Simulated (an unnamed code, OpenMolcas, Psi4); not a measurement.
# The cost of calculations on C2H6Te

C2H6Te has 9 atoms, and is taken here with a charge of +1 and with spin multiplicity 2. A run at the CCSD(T)/def2-SVP level (84 basis functions) needed 74 s in the unnamed code, on 1 thread of an Arm Neoverse V2.

Neighbour distances: C–Te 2.14 Å, C–H 1.09 Å. Single points, computed with the unnamed code. Settings: def2-SVP (84 functions); unrestricted; core potential. Each one ran with 1 thread of an Arm Neoverse V2.

| Method | Energy (hartree) | Correlation energy (hartree) | Wall time | Notes |
| --- | --- | --- | --- | --- |
| PBE | −347.35547 | – | 8.7 s |  |
| revPBE | −347.50611 | – | 8.4 s |  |
| r²SCAN | −347.53074 | – | 18 s |  |
| HF | −345.89347 | – | 4.5 s |  |
| B3LYP | −347.57136 | – | 12 s |  |
| HSE06 | −347.38400 | – | 14 s |  |
| ωB97M-V | −347.38740 | – | 1.8 min |  |
| B2PLYP | −347.09725 | – | 12 s | 6 frozen orbitals |
| MP2 | −346.28479 | −0.39132 | 4.2 s | 6 frozen orbitals |
| RPA@PBE | −346.54539 | −0.68129 | 19 s | 6 frozen orbitals |
| CCSD(T) | −346.34277 | −0.44930 | 74 s | 6 frozen orbitals |

No ratio to PBE is drawn for the higher levels, because of different settings or searches for a lower state. MP2 gives 87 % of the correlation energy of CCSD(T).

The geometry is the same as above. Single points, computed with Psi4 1.11. Settings: def2-SVP (84 functions); unrestricted; core potential.

| Method | Energy (hartree) | Correlation energy (hartree) | Hardware | Notes |
| --- | --- | --- | --- | --- |
| PBE | −347.35547 | – | 1 thread, Intel Xeon Platinum 8259CL (Cascade Lake) |  |
| r²SCAN | −347.53099 | – | 1 thread, Intel Xeon Platinum 8375C (Ice Lake) | also forces |
| HF | −345.89347 | – | 1 thread, Intel Xeon 6975P-C (Granite Rapids) | also forces |
| B3LYP | −347.57136 | – | 1 thread, Intel Xeon Platinum 8375C (Ice Lake) | also forces |
| DSD-PBEP86 | −346.80831 | – | 1 thread, Intel Xeon 6975P-C (Granite Rapids) | 6 frozen orbitals; density fitting for correlation |
| MP2 | −346.28479 | −0.39132 | 1 thread, Intel Xeon 6975P-C (Granite Rapids) | 6 frozen orbitals |
| MP3 | −346.32199 | −0.42853 | 1 thread, Intel Xeon 6975P-C (Granite Rapids) | 6 frozen orbitals |
| CCSD | −346.32978 | −0.43631 | 1 thread, Intel Xeon 6975P-C (Granite Rapids) | 6 frozen orbitals |

MP2 gives 90 % of the correlation energy of CCSD.

The geometry is the same as above. Single points, run with OpenMolcas 26.06. Settings: def2-SVP (84 functions); core potential. Each run used 1 thread of an Intel Xeon 6975P-C (Granite Rapids).

| Method | Energy (hartree) | Notes |
| --- | --- | --- |
| PBE | −347.35547 | unrestricted |
| r²SCAN | −347.53078 | unrestricted |
| HF | −345.89347 | unrestricted |
| B3LYP | −347.57136 | unrestricted |
| CCSD(T) | −346.34277 | 6 frozen orbitals; restricted open-shell |

The CCSD(T) (unnamed code) run was launched with `dft run input.yaml --threads 1 --pin off --max-ram 3480MiB --events-out events.jsonl --progress --plain --runs-dir runs`.

Each time is the wall time of a single run on a host shared with other jobs, which makes it rough. The times of the unnamed code are those of a development build of December 2026. Unless noted, its times include a search for a lower state from other starts. The results hold for the settings shown, and need not be converged.
